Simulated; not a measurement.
# Be2N2H6 at 4 levels of theory: results, times and hardware

Be2N2H6 has 10 atoms, and is taken here with a charge of −1 and with spin multiplicity 2. A run at the CCSD(T)/def2-TZVPD level (172 basis functions) needed 6.8 min, on 4 threads of an Intel Xeon at 2.5 GHz, building on an earlier run. Every run below took under ten minutes.

Neighbour distances: Be–N 1.69 Å, Be–Be 2.22 Å, N–H 1.01 to 1.02 Å, Be–H 1.36 Å. Single points, run with an electronic-structure code. Settings: def2-TZVPD (172 functions); unrestricted; no search from other starts; started from an earlier run. Each one ran with 4 threads of an Intel Xeon at 2.5 GHz.
- PBE-D4: 6.0 s; energy −142.54979 hartree
- r²SCAN-D4: 8.0 s; energy −142.66683 hartree
- PBE0-D4: 7.5 s; energy −142.57191 hartree
- CCSD(T) (2 frozen orbitals): 6.8 min; energy −142.46380 hartree, correlation energy −0.66452 hartree

No ratio to PBE-D4 is drawn for r²SCAN-D4, PBE0-D4 or CCSD(T), because of different settings or a start from an earlier run. The highest filled level lies above zero in at least one run, where the extra charge is then held only by the finite basis.

The CCSD(T) run was launched with `dft run in.yaml --threads 4 --pin off --events-out ev --progress --plain --max-ram 3916MiB`.

Each time is the wall time of a single run on a host shared with other jobs, which makes it rough. The times of the program are those of a development build of December 2026. Results belong to these settings; their convergence is not shown here.
